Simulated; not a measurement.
# The cost of calculations on C4H9Cl3NTa

C4H9Cl3NTa has 18 atoms, and is taken here as neutral and with spin multiplicity 3, which need not be its ground state. A run at the MP2/def2-SVP level (201 basis functions) took 12 s, on 4 threads of an Arm Neoverse V1, building on an earlier run. Every run below took under five minutes.

Neighbour distances include: Ta–Cl 2.32 to 2.34 Å, Ta–N 1.93 Å, C–N 1.42 Å, C–C 1.54 to 1.55 Å. Single points, run with an electronic-structure code. Settings: unrestricted; no search from other starts; core potential; started from an earlier run. Each one ran with 4 threads of an Arm Neoverse V1.

| Method | Basis | Energy (hartree) | Correlation energy (hartree) | Wall time | Notes |
| --- | --- | --- | --- | --- | --- |
| PBE-D4 | def2-TZVP (360 functions) | −1649.70386 | – | 17 s |  |
| r²SCAN-D4 | def2-TZVP (360 functions) | −1650.32714 | – | 37 s |  |
| PBE0-D4 | def2-TZVP (360 functions) | −1649.79176 | – | 39 s |  |
| PBE-QIDH | def2-TZVP (360 functions) | −1649.37080 | – | 64 s | 20 frozen orbitals |
| MP2 | def2-SVP (201 functions) | −1647.00429 | −1.36544 | 12 s | 20 frozen orbitals |

No ratio to PBE-D4/def2-TZVP is drawn for the higher levels, because of different settings or a start from an earlier run.

The MP2/def2-SVP run was launched with `dft run in.yaml --threads 4 --pin off --events-out ev --progress --plain --max-ram 4787MiB`.

Each time is the wall time of a single run on a shared host, where other jobs can slow it. The times of the program are those of a development build of December 2026. The results hold for the settings shown, and need not be converged.
